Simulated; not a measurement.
# Cs3SBr at 2 levels of theory: results, times and hardware

The system is a crystal of composition Cs3SBr. A run at the r²SCAN level (10 atoms, 6×6×6 k mesh) needed 11 min, on 1 thread of an Intel Xeon 6975P-C (Granite Rapids).

Cell: 10 atoms, space group R3c, edges of 9.328 Å, angles of 57.9°, 54.63 Å³ per atom. Single points with forces and stress, computed with an electronic-structure code. Settings: no spin polarisation. Each one ran with 1 thread of an Intel Xeon 6975P-C (Granite Rapids).
- PBE (plane waves to 420 eV with PAW; 3×3×3 mesh): 11 s; gap 1.30 eV, pressure 0.0 GPa, largest force 0.004 eV/Å
- r²SCAN (plane waves to 500 eV with PAW; 6×6×6 mesh; also bands on a path, DOS, Bader charges, populations and fields on a grid): 11 min; gap 1.64 eV, pressure −0.2 GPa, largest force 0.032 eV/Å

No ratio is drawn from the two times, since the runs differ in settings.

The r²SCAN run was launched with `dft run input.yaml --threads 1 --pin off --max-ram 2560MiB --backend cpu --events-out ev --progress --plain --runs-dir out`.

Each time is the wall time of a single run on a host shared with other jobs, which makes it rough. The program was a development build of December 2026, and later builds may differ in speed. Gaps are read on the k mesh, which can miss the band edges. Results belong to these settings; their convergence is not shown here.
